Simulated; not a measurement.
# The cost of calculations on BSi11O23

The system is a supercell of composition BSi11O23 with a charge of +1 per cell. A run at the HSE06 level (35 atoms, 1×1×1 shifted k mesh) needed 22 s, on 8 threads of an Arm Neoverse V1, building on an earlier run. Every run below took under a minute.

Cell: 35 atoms, edges of 7.454, 7.454 and 10.042 Å, angles of 70.3°, 70.3° and 71.4°, 13.75 Å³ per atom. Single points with forces, run with an electronic-structure code. Settings: a 1×1×1 shifted k mesh; no spin polarisation. Each run used 8 threads of an Arm Neoverse V1.
- PBE (plane waves to 550 eV with PAW (an earlier set)): 3.7 s; gap 5.24 eV, largest force 0.023 eV/Å
- r²SCAN (plane waves to 500 eV with PAW (an earlier set)): 5.2 s; gap 5.95 eV, largest force 0.417 eV/Å
- HSE06 (plane waves to 420 eV with PAW (an earlier set); started from an earlier run; also populations and analysis of states): 22 s; gap 7.14 eV, largest force 0.496 eV/Å

No ratio to PBE is drawn for r²SCAN or HSE06, since the runs differ in settings.

The HSE06 run was launched with `dft run input.yaml --threads 8 --pin off --max-ram 19783MiB --backend cpu --events-out ev --progress --plain --runs-dir out`.

Times are wall-clock times, each measured once on a host shared with other jobs, which makes it rough. The times of the program are those of a development build of December 2026. Gaps lie between the cell's highest filled and lowest empty level on the k mesh. The 1×1×1 mesh is coarse, and a denser one would cost more. The results hold for the settings shown, and need not be converged.
